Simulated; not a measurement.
# The cost of calculations on W5

W5 has 5 atoms, and is taken here with a charge of +1 and with spin multiplicity 2. A run at the RPA@PBE/def2-TZVP level (200 basis functions) took 25 s, on 4 threads of an Arm Neoverse V1, building on an earlier run. Every run below took under five minutes.

Neighbour distances: W–W 2.27 to 3.66 Å. Single points, run with an electronic-structure code. Settings: def2-TZVP (200 functions); unrestricted; no search from other starts; core potential; started from an earlier run. Each run used 4 threads of an Arm Neoverse V1.

| Method | Energy (hartree) | Correlation energy (hartree) | Wall time | Notes |
| --- | --- | --- | --- | --- |
| PBE-D4 | −335.42809 | – | 14 s | also forces |
| r²SCAN-D4 | −335.32452 | – | 79 s |  |
| B3LYP-D4 | −335.23410 | – | 45 s |  |
| PBE0-D4 | −335.08015 | – | 47 s |  |
| r²SCAN0-D4 | −334.97175 | – | 2.0 min |  |
| MP2 | −333.40586 | −1.96908 | 36 s | no frozen orbitals |
| RPA@PBE | −333.98878 | −2.77660 | 25 s | no frozen orbitals |

No ratio to PBE-D4 is drawn for the higher levels, since the runs differ in settings. ⟨S²⟩ of the unrestricted determinant reaches 5.75, against 0.75 for a pure spin state.

The RPA@PBE run was launched with `dft run in.yaml --threads 4 --pin off --events-out ev --progress --plain --max-ram 4787MiB`.

Each time is the wall time of a single run on a host shared with other jobs, which makes it rough. The times of the program are those of a development build of December 2026. Results belong to these settings; their convergence is not shown here.
